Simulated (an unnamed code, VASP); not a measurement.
# What PBE and HSE06 cost for LiSi15O32

The system is a supercell of composition LiSi15O32 with a charge of −3 per cell. A run at the HSE06 level (48 atoms, 1×1×1 k mesh) took 9.3 min in VASP, on one NVIDIA H100 GPU and 1 MPI rank on an AMD EPYC 7R13 (Zen 3).

Cell: 48 atoms, edges of 10.098 Å, angles of 119.6°, 119.6° and 90.7°, 15.27 Å³ per atom. Single points with forces and stress, run with VASP 6.6.1. Settings: a 1×1×1 k mesh; no spin polarisation.

| Method | Basis | Largest force (eV/Å) | Wall time | Hardware | Notes |
| --- | --- | --- | --- | --- | --- |
| PBE | PAW (Li_sv, O, Si), 650 eV | 0.142 | 6.4 min | 1 MPI rank, Intel Xeon |  |
| r²SCAN | PAW (Li_sv, O, Si), 720 eV | 0.460 | 24 min | 1 MPI rank, Intel Xeon |  |
| HSE06 | PAW (Li_sv, O, Si), 650 eV | 0.676 | 9.3 min | 1 × NVIDIA H100 + 1 MPI rank, AMD EPYC 7R13 (Zen 3) | PRECFOCK = Fast; also fields on a grid |

No ratio to PBE is drawn for r²SCAN or HSE06, since the runs differ in hardware or settings. The times of r²SCAN and HSE06 include a first step with PBE, which took 7.3 min and 1.9 min. A busy host probably lengthened the run of HSE06.

The cell is the same as above. Single points with forces, computed with the unnamed code. Settings: a 1×1×1 k mesh; no spin polarisation. Hardware for each run: 8 threads of an Arm Neoverse V2.

| Method | Basis | Gap (eV) | Largest force (eV/Å) | Notes |
| --- | --- | --- | --- | --- |
| PBE | PAW (an earlier set), 420 eV | 3.54 | 0.027 | started from an earlier run |
| r²SCAN | PAW (an earlier set), 500 eV | 4.06 | 0.585 |  |
| HSE06 | PAW (an earlier set), 420 eV | 5.16 | 0.789 | started from an earlier run; also populations and analysis of states |

No ratio to PBE is drawn for r²SCAN or HSE06, since the runs differ in settings. The gap is 1.62 eV wider with HSE06 than with PBE.

Each step of the HSE06 (VASP) run was launched with `mpirun -np 1 vasp_gam > vasp.out`.

Each time is the wall time of a single run on a host shared with other jobs, which makes it rough. Other jobs may have used the GPU too. The unnamed code was a development build of December 2026. Gaps lie between the cell's highest filled and lowest empty level on the k mesh. The 1×1×1 mesh is coarse, and a denser one would cost more. The results hold for the settings shown, and need not be converged.
